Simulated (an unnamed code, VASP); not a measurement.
# How long does HSE06 take for Sn15O32?

The system is a supercell of composition Sn15O32. A run at the HSE06 level (47 atoms, 1×1×1 shifted k mesh) finished in 36 s in the unnamed code, on one NVIDIA H100 GPU and 4 threads of an AMD EPYC 7R13 (Zen 3).

Cell: 47 atoms, edges of 9.538, 9.538 and 6.424 Å, angles of 90°, 12.43 Å³ per atom. Single point with forces, populations and analysis of states, computed with the unnamed code. Settings: plane waves to 420 eV with PAW; a 1×1×1 shifted k mesh; no spin polarisation; symmetry off. HSE06 took 36 s on one NVIDIA H100 GPU and 4 threads of an AMD EPYC 7R13 (Zen 3). Result: gap 0.37 eV, largest force 1.132 eV/Å.

At one k point in this cell, the results of HSE06 may be off. The forces show that the atoms are well away from equilibrium.

Another structure of this composition: 47 atoms, edges of 8.140, 8.140 and 11.314 Å, angles of 69.7°, 69.7° and 88.1°, 13.95 Å³ per atom. Single point with forces, stress and populations, run with VASP 6.6.1. Settings: plane waves to 520 eV with PAW (O, Sn_d); a 2×2×1 k mesh; spin-polarised; PBE. Result: gap 0.03 eV, pressure 5.1 GPa, largest force 0.080 eV/Å, net moment 4.00 μB.

The HSE06 run was launched with `dft run in.yaml --threads 4 --pin off --max-ram 61750MiB --runs-dir r --events-out ev --progress --plain --backend cuda --devices 0, --max-vram 37GiB`.

Each time is the wall time of a single run on a shared host, where other jobs can slow it. Other jobs may have used the GPU too. The times of the unnamed code are those of a development build of December 2026. Gaps lie between the cell's highest filled and lowest empty level on the k mesh. The 1×1×1 mesh is coarse, and a denser one would cost more. Results belong to these settings; their convergence is not shown here.
